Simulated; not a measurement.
# CCl2GeN at 2 levels of theory: results, times and hardware

CCl2GeN has 5 atoms, and is taken here with a charge of +1 and with spin multiplicity 1. A run at the PBE-QIDH/cc-pVTZ level (171 basis functions) needed 7.0 s, on 4 threads of an AMD EPYC 7R43 (Zen 3).

Neighbour distances: Ge–Cl 2.13 Å, Ge–C 1.93 Å, C–N 1.15 Å. Single points with forces, computed with an electronic-structure code. Each run used 4 threads of an AMD EPYC 7R43 (Zen 3).

| Method | Basis | Energy (hartree) | Wall time | Notes |
| --- | --- | --- | --- | --- |
| r²SCANh | cc-pVDZ (91 functions) | −3089.76988 | 4.0 s | density fitting |
| PBE-QIDH | cc-pVTZ (171 functions) | −3088.83420 | 7.0 s | 21 frozen orbitals; no search from other starts |

No ratio is drawn from the two times, since the runs differ in settings.

The PBE-QIDH/cc-pVTZ run was launched with `dft run in.yaml --threads 4 --pin off --events-out ev --progress --plain --max-ram 10444MiB`.

Times are wall-clock times, each measured once on a shared host, where other jobs can slow it. The times of the program are those of a development build of December 2026. Unless noted, its times include a search for a lower state from other starts. Results belong to these settings; their convergence is not shown here.
